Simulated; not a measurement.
# CH3AlFGa: results and run times by method

CH3AlFGa (SMILES [F][AlH][CH2][Ga]) has 7 atoms, and is taken here as neutral and with spin multiplicity 1. A run at the CCSD(T)/def2-TZVP level (165 basis functions) finished in 47 s, on 2 threads of an Arm Neoverse V1. Every run below took under a minute.

Neighbour distances include: Ga–C 2.06 Å, Al–F 1.68 Å, Al–C 1.92 Å, Al–H 1.58 Å. Single points, run with an electronic-structure code. Each one ran with 2 threads of an Arm Neoverse V1.

| Method | Basis | Energy (hartree) | Correlation energy (hartree) | HOMO–LUMO gap (eV) | Dipole (D) | Wall time | Notes |
| --- | --- | --- | --- | --- | --- | --- | --- |
| PBE0 | def2-TZVPD (201 functions) | −2306.65805 | – | 4.38 | 2.40 | 7.2 s | also forces |
| CCSD(T) | def2-TZVP (165 functions) | −2305.09990 | −0.74189 | – | – | 47 s | 16 frozen orbitals |

No cost ratio is given, since the runs differ in settings.

Another geometry was used too. Neighbour distances include: Ga–C 2.16 Å, Al–F 1.66 Å, Al–C 1.97 Å, Al–H 1.54 Å. Single point, run with an electronic-structure code. Settings: def2-SVP (93 functions); no search from other starts. r²SCAN-D4 took 1.7 s on 2 threads of an Arm Neoverse V1. Result: energy −2306.55487 hartree.

The CCSD(T)/def2-TZVP run was launched with `dft run input.yaml --threads 2 --pin off --max-ram 4350MiB --events-out events.jsonl --progress --plain --runs-dir runs`.

Each time is the wall time of a single run on a host shared with other jobs, which makes it rough. The program was a development build of December 2026, and later builds may differ in speed. Unless noted, its times include a search for a lower state from other starts. The results hold for the settings shown, and need not be converged.
